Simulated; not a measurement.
# What PBE and r²SCAN cost for Ga4SbN3

The system is a crystal of composition Ga4SbN3. A run at the r²SCAN level (8 atoms, 8×8×4 k mesh) needed 26 s, on 4 threads of an Arm Neoverse V2. Every run below took under five minutes.

Cell: 8 atoms, space group Cm, edges of 6.012, 6.012 and 6.201 Å, angles of 99.2°, 99.2° and 32.6°, 14.90 Å³ per atom. Single points with forces, stress and bands on a path, run with an electronic-structure code. Settings: an 8×8×4 k mesh; no spin polarisation. Each run used 4 threads of an Arm Neoverse V2.
- PBE (plane waves to 420 eV with PAW): 17 s; no gap, pressure 4.2 GPa, largest force 0.178 eV/Å
- r²SCAN (plane waves to 500 eV with PAW): 26 s; no gap, pressure 0.0 GPa, largest force 0.004 eV/Å

No cost ratio is given, since the runs differ in settings.

Starting cell: 8 atoms, space group Cm, edges of 6.073, 6.073 and 6.289 Å, angles of 99°, 99° and 32.7°, 15.44 Å³ per atom. Relaxation of cell and atoms, computed with an electronic-structure code. Settings: plane waves to 500 eV with PAW; an 8×8×4 k mesh; no spin polarisation. r²SCAN took 1.9 min on 4 threads of an Arm Neoverse V2. Result: relaxed volume 14.90 Å³/atom, no gap.

The r²SCAN (single point) run was launched with `dft run input.yaml --threads 4 --pin off --max-ram 6451MiB --backend cpu --events-out ev --progress --plain --runs-dir out`.

Each time is the wall time of a single run on a shared host, where other jobs can slow it. The times of the program are those of a development build of December 2026. Results belong to these settings; their convergence is not shown here.
